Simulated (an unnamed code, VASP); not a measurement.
# LaI2 at 2 levels of theory: results, times and hardware

The system is a slab of composition LaI2. A run at the r²SCAN level (3 atoms, 12×12×1 k mesh) needed 16 min in VASP, with 1 MPI rank on an AMD EPYC (Zen 5).

Cell: 3 atoms, edges of 4.235, 4.235 and 32.000 Å, angles of 90°, 90° and 120°. Single points with forces, stress and fields on a grid, run with VASP 6.6.1. Settings: a 12×12×1 k mesh.

| Method | Basis | Gap (eV) | Largest force (eV/Å) | Wall time | Hardware | Notes |
| --- | --- | --- | --- | --- | --- | --- |
| PBE-D3(BJ) | PAW (I, La), 400 eV | none | 0.009 | 13 min | 1 MPI rank, Intel Xeon | spin-polarised; also populations |
| r²SCAN | PAW (I, La), 440 eV | none | 0.057 | 16 min | 1 MPI rank, AMD EPYC (Zen 5) | no spin polarisation |

No cost ratio is given, since the runs differ in hardware and settings. The time of r²SCAN includes a first step with PBE, which took 3.5 min.

Another structure of this composition, at the start: 3 atoms, edges of 4.498, 4.498 and 22.000 Å, angles of 90°, 90° and 120°. Relaxation of the atoms and part of the cell, run with the unnamed code. Settings: plane waves to 500 eV with PAW; a 9×9×1 k mesh; no spin polarisation; r²SCAN. Result: no gap.

Each step of the r²SCAN (VASP) run was launched with `mpirun -np 1 vasp_std > vasp.out`.

Times are wall-clock times, each measured once on a shared host, where other jobs can slow it. The results hold for the settings shown, and need not be converged.
